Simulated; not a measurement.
# What PBEsol and HSE06 cost for Si24TeO47

The system is a supercell of composition Si24TeO47 with a charge of −1 per cell. A relaxation of the atoms at the HSE06 level (72 atoms, 1×1×1 shifted k mesh) needed 3.1 min, on one NVIDIA GB300 GPU and 8 threads of an Arm Neoverse V2. Every run below took under five minutes.

Starting cell: 72 atoms, edges of 9.902, 9.902 and 10.886 Å, angles of 90°, 90° and 120°, 12.84 Å³ per atom. Relaxation of the atoms, run with an electronic-structure code. Further output: populations and analysis of states. Settings: plane waves to 420 eV with PAW; a 1×1×1 shifted k mesh; spin-polarised; symmetry off. HSE06 took 3.1 min on one NVIDIA GB300 GPU and 8 threads of an Arm Neoverse V2. Result: gap 1.97 eV, net moment 1.00 μB.

Starting cell: 72 atoms, edges of 9.902, 9.902 and 10.886 Å, angles of 90°, 90° and 120°, 12.84 Å³ per atom. Its atoms' positions may differ from those above. Relaxation of the atoms, run with an electronic-structure code. Further output: populations. Settings: plane waves to 420 eV with PAW; a 1×1×1 shifted k mesh; spin-polarised; symmetry off. PBEsol took 41 s on one NVIDIA GB300 GPU and 8 threads of an Arm Neoverse V2. Result: gap 0.82 eV, net moment 1.00 μB.

The HSE06 run was launched with `dft run in.yaml --threads 8 --pin off --max-ram 118750MiB --runs-dir r --events-out ev --progress --plain --backend cuda --devices 0,`.

Times are wall-clock times, each measured once on a shared host, where other jobs can slow it. Other jobs may have used the GPU too. The times of the program are those of a development build of December 2026. With spin, its times can include a search for a lower state. Gaps lie between the cell's highest filled and lowest empty level on the k mesh. The 1×1×1 mesh is coarse, and a denser one would cost more. Results belong to these settings; their convergence is not shown here.
